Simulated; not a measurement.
# C2H10AlB at 4 levels of theory: results, times and hardware

C2H10AlB has 14 atoms, and is taken here as neutral and with spin multiplicity 3, which need not be its ground state. A run at the B2GP-PLYP/def2-mTZVPP level (129 basis functions) finished in 14 s, on 4 threads of an Arm Neoverse V2. Every run below took under a minute.

Neighbour distances include: Al–C 1.95 Å, Al–B 2.19 Å, Al–H 1.77 Å, C–H 1.10 Å. Single points, run with an electronic-structure code. Settings: unrestricted. Each one ran with 4 threads of an Arm Neoverse V2.
- PBE-D4 (def2-TZVP, 190 functions; no search from other starts; started from an earlier run): 2.7 s; energy −349.06294 hartree
- r²SCAN-D4 (def2-TZVP, 190 functions; no search from other starts; started from an earlier run): 6.5 s; energy −349.26311 hartree
- PBE0-D4 (def2-TZVP, 190 functions; no search from other starts): 4.5 s; energy −349.09869 hartree
- B2GP-PLYP (def2-mTZVPP, 129 functions; 8 frozen orbitals; also forces): 14 s; energy −348.98419 hartree

No ratio to PBE-D4/def2-TZVP is drawn for r²SCAN-D4/def2-TZVP, PBE0-D4/def2-TZVP or B2GP-PLYP/def2-mTZVPP, because of different settings or a start from an earlier run.

The B2GP-PLYP/def2-mTZVPP run was launched with `dft run in.yaml --threads 4 --pin off --events-out ev --progress --plain --max-ram 3916MiB`.

Each time is the wall time of a single run on a host shared with other jobs, which makes it rough. The times of the program are those of a development build of December 2026. Unless noted, its times include a search for a lower state from other starts. The results hold for the settings shown, and need not be converged.
